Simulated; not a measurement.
# Timings for Na4F4: PBE, CCSD(T) and more

Na4F4 has 8 atoms, and is taken here as neutral and with spin multiplicity 1. A run at the CCSD(T)/def2-SVP level (116 basis functions) needed 17 s, on 4 threads of an AMD EPYC 9B14, building on an earlier run.

Neighbour distances: Na–Na 3.70 Å, Na–F 2.02 Å. Single points, run with an electronic-structure code. Settings: no search from other starts. Each one ran with 4 threads of an AMD EPYC 9B14.

| Method | Basis | Energy (hartree) | Correlation energy (hartree) | HOMO–LUMO gap (eV) | Wall time | Notes |
| --- | --- | --- | --- | --- | --- | --- |
| LDA | def2-TZVP (252 functions) | −1043.20199 | – | 5.46 | 1.4 s | started from an earlier run |
| PBE-D4 | def2-TZVP (252 functions) | −1048.28374 | – | 5.19 | 2.8 s | started from an earlier run; also forces |
| r²SCAN-D4 | def2-TZVP (252 functions) | −1048.84546 | – | 6.15 | 3.5 s | started from an earlier run |
| HF | STO-3G (56 functions) | −1031.71656 | – | 19.02 | 0.15 s |  |
| HSE06-D4 | def2-TZVP (252 functions) | −1048.29774 | – | 6.98 | 3.7 s | started from an earlier run |
| PBE0-D4 | def2-TZVP (252 functions) | −1048.33451 | – | 7.69 | 3.9 s | started from an earlier run |
| r²SCANh-D4 | def2-TZVP (252 functions) | −1048.81059 | – | 7.03 | 5.5 s | started from an earlier run |
| MP2 | def2-TZVP (252 functions) | −1047.48238 | −1.75068 | – | 3.5 s | 8 frozen orbitals; started from an earlier run |
| CCSD(T) | def2-SVP (116 functions) | −1045.84652 | −0.83327 | – | 17 s | 8 frozen orbitals; started from an earlier run |

No ratio to PBE-D4/def2-TZVP is drawn for the higher levels, since the runs differ in settings.

The CCSD(T)/def2-SVP run was launched with `dft run in.yaml --threads 4 --pin off --events-out ev --progress --plain --max-ram 4787MiB`.

Times are wall-clock times, each measured once on a shared host, where other jobs can slow it. The program was a development build of December 2026, and later builds may differ in speed. Results belong to these settings; their convergence is not shown here.
